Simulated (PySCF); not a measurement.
# Timings for C4H4FN2O: WP04 and PBE0

C4H4FN2O (SMILES COc1cn[n-]c1F) has 12 atoms, and is taken here with a charge of −1 and with spin multiplicity 1. A TDDFT calculation at the PBE0/def2-SVPD level (198 basis functions) needed 23 s in PySCF, on 1 thread of an Arm Neoverse V2. Every run below took under a minute.

Neighbour distances include: C–F 1.38 Å, C–O 1.39 to 1.40 Å, N–N 1.34 Å, C–N 1.33 to 1.34 Å. TDDFT calculations with polarisability, run with PySCF 2.14.0 (with in-house routines). Settings: def2-SVPD (198 functions); density fitting. Each run used 1 thread of an Arm Neoverse V2.
- PBE0 (6 singlets and 2 triplets; also fields on a grid): 23 s; lowest singlet excitation 4.12 eV, HOMO–LUMO gap 5.03 eV
- WP04 (3 singlets; continuum solvent, chloroform): 18 s; lowest singlet excitation 5.52 eV, HOMO–LUMO gap 6.12 eV

No ratio is drawn from the two times, since the runs differ in settings.

Times are wall-clock times, each measured once on a shared host, where other jobs can slow it. The results hold for the settings shown, and need not be converged.
